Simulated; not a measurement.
# What PBE and PBE0 cost for Cu13Cl2

Cu13Cl2 has 15 atoms, and is taken here with a charge of −1 and with spin multiplicity 1. A run at the PBE0-D4/def2-TZVP level (659 basis functions) needed 21 s, on one NVIDIA H100 GPU and 2 threads of an AMD EPYC 7R13 (Zen 3). Every run below took under a minute.

Neighbour distances: Cu–Cu 2.36 to 2.67 Å, Cu–Cl 2.32 to 2.51 Å. Single points, computed with an electronic-structure code. Settings: def2-TZVP (659 functions); no search from other starts; density fitting. Each run used one NVIDIA H100 GPU and 2 threads of an AMD EPYC 7R13 (Zen 3).
- PBE-D4 (started from an earlier run): 8.0 s; energy −22244.58595 hartree, HOMO–LUMO gap 0.03 eV
- PBE0-D4: 21 s; energy −22244.47519 hartree, HOMO–LUMO gap 0.99 eV

No ratio is drawn from the two times, since the runs differ in settings.

The PBE0-D4 run was launched with `dft run in.yaml --threads 2 --pin off --events-out ev --progress --plain --max-ram 32768MiB --backend cuda --devices 0, --max-vram 18GiB`.

Times are wall-clock times, each measured once on a host shared with other jobs, which makes it rough. Other jobs may have used the GPU too. The program was a development build of December 2026, and later builds may differ in speed. The results hold for the settings shown, and need not be converged.
